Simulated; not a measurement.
# Timings for CBFS: PBE0 and CCSD(T)

CBFS (SMILES FB=C=S) has 4 atoms, and is taken here as neutral and with spin multiplicity 3, which need not be its ground state. A run at the CCSD(T)/def2-TZVPP level (135 basis functions) needed 14 s, on 2 threads of an Arm Neoverse V1. Every run below took under a minute.

Neighbour distances: C–S 1.57 Å, B–F 1.29 Å, B–C 1.37 Å. Single points, run with an electronic-structure code. Settings: unrestricted. Each run used 2 threads of an Arm Neoverse V1.
- PBE0 (def2-TZVPD, 160 functions; also forces): 4.5 s; energy −560.71644 hartree, dipole 0.96 D
- CCSD(T) (def2-TZVPP, 135 functions; 8 frozen orbitals): 14 s; energy −560.24699 hartree, correlation energy −0.67160 hartree

No ratio is drawn from the two times, since the runs differ in settings.

The CCSD(T)/def2-TZVPP run was launched with `dft run input.yaml --threads 2 --pin off --max-ram 4350MiB --events-out events.jsonl --progress --plain --runs-dir runs`.

Times are wall-clock times, each measured once on a shared host, where other jobs can slow it. The program was a development build of December 2026, and later builds may differ in speed. Unless noted, its times include a search for a lower state from other starts. The results hold for the settings shown, and need not be converged.
